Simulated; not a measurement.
# The cost of calculations on C3H9ITi

C3H9ITi has 14 atoms, and is taken here with a charge of −1 and with spin multiplicity 2. A run at the PBE0-D4/def2-TZVPD level (299 basis functions) needed 2.4 min, on 4 threads of an Intel Xeon at 2.5 GHz, building on an earlier run. Every run below took under five minutes.

Neighbour distances: Ti–I 2.77 Å, Ti–C 2.13 Å, C–H 1.11 to 1.12 Å. Single points, run with an electronic-structure code. Settings: def2-TZVPD (299 functions); unrestricted; no search from other starts; core potential; started from an earlier run. Hardware for each run: 4 threads of an Intel Xeon at 2.5 GHz.
- PBE-D4: 21 s; energy −1266.64488 hartree
- PBE0-D4: 2.4 min; energy −1266.71130 hartree

No ratio is drawn from the two times, because of a start from an earlier run. The highest filled level lies above zero in at least one run, where the extra charge is then held only by the finite basis.

The PBE0-D4 run was launched with `dft run in.yaml --threads 4 --pin off --events-out ev --progress --plain --max-ram 4787MiB`.

Each time is the wall time of a single run on a host shared with other jobs, which makes it rough. The times of the program are those of a development build of December 2026. The results hold for the settings shown, and need not be converged.
